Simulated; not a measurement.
# C4H7K at 2 levels of theory: results, times and hardware

C4H7K has 12 atoms, and is taken here as neutral and with spin multiplicity 1. A run at the r²SCAN-D4/def2-SVP level (115 basis functions) finished in 2.7 s, on 2 threads of an Arm Neoverse V2.

Neighbour distances: K–C 2.71 to 3.37 Å, C–C 1.49 to 1.51 Å, C–H 1.08 to 1.09 Å. Single points, run with an electronic-structure code. Each run used 2 threads of an Arm Neoverse V2.
- r²SCAN-D4 (def2-SVP, 115 functions; no search from other starts): 2.7 s; energy −756.15745 hartree
- HF (STO-3G, 40 functions): 0.18 s; energy −746.68808 hartree

No cost ratio is given, since the runs differ in settings.

The r²SCAN-D4/def2-SVP run was launched with `dft run input.yaml --threads 2 --pin off --max-ram 4350MiB --events-out events.jsonl --progress --plain --runs-dir runs`.

Each time is the wall time of a single run on a shared host, where other jobs can slow it. The program was a development build of December 2026, and later builds may differ in speed. Unless noted, its times include a search for a lower state from other starts. Results belong to these settings; their convergence is not shown here.
